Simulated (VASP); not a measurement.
# The cost of calculations on RhPb

The system is a crystal of composition RhPb. A relaxation of cell and atoms at the r²SCAN level (4 atoms, 6×6×6 k mesh) needed 96 min in VASP, with 1 MPI rank on an Intel Xeon 6975P-C (Granite Rapids).

Starting cell: 4 atoms, space group P4/nmm, edges of 4.194, 4.194 and 5.299 Å, angles of 90°, 23.30 Å³ per atom. Relaxation of cell and atoms, run with VASP 6.6.1. Settings: plane waves to 550 eV with PAW (Pb_d, Rh_pv); a 6×6×6 k mesh; no spin polarisation. r²SCAN took 96 min with 1 MPI rank on an Intel Xeon 6975P-C (Granite Rapids). Result: relaxed volume 24.26 Å³/atom, no gap.

The time of r²SCAN includes a first relaxation with PBE, which took 12 min.

Another cell: 4 atoms, space group P4/nmm, edges of 4.196, 4.196 and 5.269 Å, angles of 90°, 23.20 Å³ per atom. Single point with forces, stress and fields on a grid, computed with VASP 6.6.1. Settings: plane waves to 520 eV with PAW (Pb_d, Rh_pv); an 8×8×7 k mesh; no spin polarisation. PBEsol took 3.1 min with 1 MPI rank on an Intel Xeon Platinum 8375C (Ice Lake). Result: no gap, pressure 23.1 GPa, largest force 4.747 eV/Å.

The forces show that the atoms are well away from equilibrium.

Each step of the r²SCAN run was launched with `mpirun -np 1 vasp_std > vasp.out`.

Each time is the wall time of a single run on a host shared with other jobs, which makes it rough. The results hold for the settings shown, and need not be converged.
